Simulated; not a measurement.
# BeB15P16: results and run times by method

The system is a supercell of composition BeB15P16. A run at the HSE06 level (32 atoms, 1×1×1 shifted k mesh) needed 29 s, on one NVIDIA H100 GPU and 2 threads of an AMD EPYC 7R13 (Zen 3), building on an earlier run. Every run below took under a minute.

Cell: 32 atoms, edges of 7.878 Å, angles of 109.5°, 11.76 Å³ per atom. Single points with forces, run with an electronic-structure code. Settings: a 1×1×1 shifted k mesh; spin-polarised; total moment held. Each run used one NVIDIA H100 GPU and 2 threads of an AMD EPYC 7R13 (Zen 3).
- LDA (plane waves to 420 eV with PAW (an earlier set)): 3.7 s; gap 0.19 eV, largest force 0.048 eV/Å, net moment 1.00 μB
- PBE (plane waves to 550 eV with PAW (an earlier set)): 4.8 s; gap 0.26 eV, largest force 0.005 eV/Å, net moment 1.00 μB
- r²SCAN (plane waves to 500 eV with PAW (an earlier set)): 5.5 s; gap 0.37 eV, largest force 0.098 eV/Å, net moment 1.00 μB
- HSE06 (plane waves to 420 eV with PAW (an earlier set); started from an earlier run; also populations, field gradients and analysis of states): 29 s; largest force 0.234 eV/Å

No ratio to PBE is drawn for r²SCAN or HSE06, since the runs differ in settings. At one k point in this cell, the results of HSE06 may be off.

Each time is the wall time of a single run on a host shared with other jobs, which makes it rough. Other jobs may have used the GPU too. The program was a development build of December 2026, and later builds may differ in speed. With spin, its times can include a search for a lower state. Gaps lie between the cell's highest filled and lowest empty level on the k mesh. The 1×1×1 mesh is coarse, and a denser one would cost more. Results belong to these settings; their convergence is not shown here.
